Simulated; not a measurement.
# How long does CCSD(T) take for C2HAlCa?

C2HAlCa (SMILES [CH]1=[C]2[Al+][Ca-]12) has 5 atoms, and is taken here as neutral and with spin multiplicity 3, which need not be its ground state. A run at the CCSD(T)/def2-TZVPP level (154 basis functions) needed 3.8 min, on 1 thread of an Arm Neoverse V1. Every run below took under five minutes.

Neighbour distances include: Ca–Al 3.05 Å, Ca–C 2.55 to 2.66 Å, Al–C 1.93 Å, C–C 1.28 Å. Single points, computed with an electronic-structure code. Settings: unrestricted. Hardware for each run: 1 thread of an Arm Neoverse V1.

| Method | Basis | Energy (hartree) | Wall time | Notes |
| --- | --- | --- | --- | --- |
| r²SCAN-D4 | def2-SVP (75 functions) | −996.39072 | 7.5 s | no search from other starts |
| HF | STO-3G (33 functions) | −984.21213 | 1.5 s |  |

No cost ratio is given, since the runs differ in settings. ⟨S²⟩ of the unrestricted determinant reaches 2.23, against 2.00 for a pure spin state.

Another geometry was used too. Neighbour distances include: Ca–Al 3.36 Å, Ca–C 2.49 to 2.56 Å, Al–C 1.97 Å, C–C 1.27 Å. Single point, computed with an electronic-structure code. Settings: def2-TZVPP (154 functions); unrestricted. CCSD(T) (12 frozen orbitals) took 3.8 min on 1 thread of an Arm Neoverse V1. Result: energy −995.55622 hartree, correlation energy −0.61325 hartree.

The CCSD(T)/def2-TZVPP run was launched with `dft run input.yaml --threads 1 --pin off --max-ram 2610MiB --events-out events.jsonl --progress --plain --runs-dir runs`.

Each time is the wall time of a single run on a host shared with other jobs, which makes it rough. The program was a development build of December 2026, and later builds may differ in speed. Unless noted, its times include a search for a lower state from other starts. The results hold for the settings shown, and need not be converged.
